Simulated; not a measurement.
# Timings for ZnSn6O16: PBE, HSE06 and more

The system is a supercell of composition ZnSn6O16 with a charge of −4 per cell. A run at the HSE06 level (23 atoms, 1×1×1 shifted k mesh) needed 28 s, on 8 threads of an Intel Xeon Platinum 8375C (Ice Lake).

Cell: 23 atoms, edges of 6.827, 6.827 and 6.476 Å, angles of 90°, 13.12 Å³ per atom. Single points with forces, computed with an electronic-structure code. Settings: no spin polarisation. Each run used 8 threads of an Intel Xeon Platinum 8375C (Ice Lake).
- LDA (plane waves to 420 eV with PAW (an earlier set); 1×1×1 shifted mesh): 2.8 s; gap 0.02 eV, largest force 0.517 eV/Å
- PBE (plane waves to 420 eV with PAW (an earlier set); 2×2×2 shifted mesh): 3.5 s; gap 0.03 eV, largest force 0.166 eV/Å
- r²SCAN (plane waves to 500 eV with PAW (an earlier set); 1×1×1 shifted mesh): 3.4 s; gap 0.04 eV, largest force 0.553 eV/Å
- HSE06 (plane waves to 420 eV with PAW (an earlier set); 1×1×1 shifted mesh): 28 s; gap 0.60 eV, largest force 0.790 eV/Å

With matching settings and hardware, HSE06 took about 10 times as long as LDA. No ratio to LDA is drawn for r²SCAN, since the runs differ in settings. From LDA to HSE06 the gap goes from 0.02 to 0.60 eV. At one k point in this cell, the results of HSE06 may be off.

The HSE06 run was launched with `dft run input.yaml --threads 8 --pin off --max-ram 18841MiB --backend cpu --events-out ev --progress --plain --runs-dir out`.

Times are wall-clock times, each measured once on a shared host, where other jobs can slow it. The times of the program are those of a development build of December 2026. Gaps lie between the cell's highest filled and lowest empty level on the k mesh. The 1×1×1 mesh is coarse, and a denser one would cost more. Results belong to these settings; their convergence is not shown here.
